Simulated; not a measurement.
# How long does PBE0 take for C4O4Os?

C4O4Os has 9 atoms, and is taken here with a charge of +1 and with spin multiplicity 2. A run at the PBE0/def2-SVPD level (207 basis functions) took 27 s, on 2 threads of an Arm Neoverse V2. Every run below took under five minutes.

Neighbour distances: Os–C 1.94 Å, C–O 1.14 Å. Single point, run with an electronic-structure code. Settings: def2-SVPD (207 functions); unrestricted; core potential. PBE0 took 27 s on 2 threads of an Arm Neoverse V2. Result: energy −542.95927 hartree.

Another geometry was used too. Neighbour distances: Os–C 1.93 Å, C–O 1.14 Å. Single point with forces, run with an electronic-structure code. Settings: x2c-TZVPPall (345 functions); unrestricted. wPBEh took 79 s on 8 threads of an AMD EPYC. Result: energy −17710.65981 hartree.

The PBE0/def2-SVPD run was launched with `dft run input.yaml --threads 2 --pin off --max-ram 6090MiB --events-out events.jsonl --progress --plain --runs-dir runs`.

Times are wall-clock times, each measured once on a shared host, where other jobs can slow it. The times of the program are those of a development build of December 2026. Unless noted, its times include a search for a lower state from other starts. The results hold for the settings shown, and need not be converged.
